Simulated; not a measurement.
# What LDA and CCSD(T) cost for C4H8O2S

C4H8O2S (SMILES C=CCS(C)(=O)=O) has 15 atoms, and is taken here as neutral and with spin multiplicity 1. A run at the CCSD(T)/def2-TZVPP level (340 basis functions) finished in 14 s, on one NVIDIA H100 GPU and 2 threads of an AMD EPYC 7R13 (Zen 3). Every run below took under a minute.

Neighbour distances: S–O 1.44 Å, C–S 1.77 to 1.79 Å, C–C 1.33 to 1.49 Å, C–H 1.08 to 1.10 Å. Single points, run with an electronic-structure code. Each run used one NVIDIA H100 GPU and 2 threads of an AMD EPYC 7R13 (Zen 3).

| Method | Basis | Energy (hartree) | Correlation energy (hartree) | HOMO–LUMO gap (eV) | Dipole (D) | Wall time | Notes |
| --- | --- | --- | --- | --- | --- | --- | --- |
| LDA | def2-TZVPP (340 functions) | −702.08671 | – | 5.04 | – | 8.5 s |  |
| BLYP-D4 | def2-TZVPP (340 functions) | −705.90566 | – | 5.10 | – | 7.0 s |  |
| B97M-V | def2-TZVPP (340 functions) | −705.84708 | – | 5.68 | – | 9.6 s |  |
| r²SCAN-D4 | def2-TZVPP (340 functions) | −705.80011 | – | 5.55 | 4.30 | 8.5 s | also forces |
| BHLYP-D4 | def2-TZVPP (340 functions) | −705.81546 | – | 9.51 | – | 10 s |  |
| HSE06-D4 | def2-TZVPP (340 functions) | −705.48336 | – | 6.55 | – | 8.5 s |  |
| PBE0-D4 | def2-TZVPP (340 functions) | −705.50748 | – | 7.33 | – | 9.5 s |  |
| PBE-QIDH | def2-TZVPP (340 functions) | −705.36764 | – | – | – | 11 s | 11 frozen orbitals |
| MP2 | def2-QZVPP (652 functions) | −704.93546 | −1.43240 | – | – | 13 s | 11 frozen orbitals |
| RPA@PBE | def2-TZVPP (340 functions) | −705.51061 | −2.12537 | – | – | 7.0 s | 11 frozen orbitals |
| CCSD(T) | def2-TZVPP (340 functions) | −704.90693 | −1.43181 | – | – | 14 s | 11 frozen orbitals |

No ratio to LDA/def2-TZVPP is drawn for the higher levels, because of different settings or a GPU on a shared host. A busy host probably lengthened several of these runs.

The CCSD(T)/def2-TZVPP run was launched with `dft run in.yaml --threads 2 --pin off --events-out ev --progress --plain --max-ram 32768MiB --backend cuda --devices 0, --max-vram 18GiB`.

Each time is the wall time of a single run on a host shared with other jobs, which makes it rough. Other jobs may have used the GPU too. The program was a development build of December 2026, and later builds may differ in speed. Unless noted, its times include a search for a lower state from other starts. The results hold for the settings shown, and need not be converged.
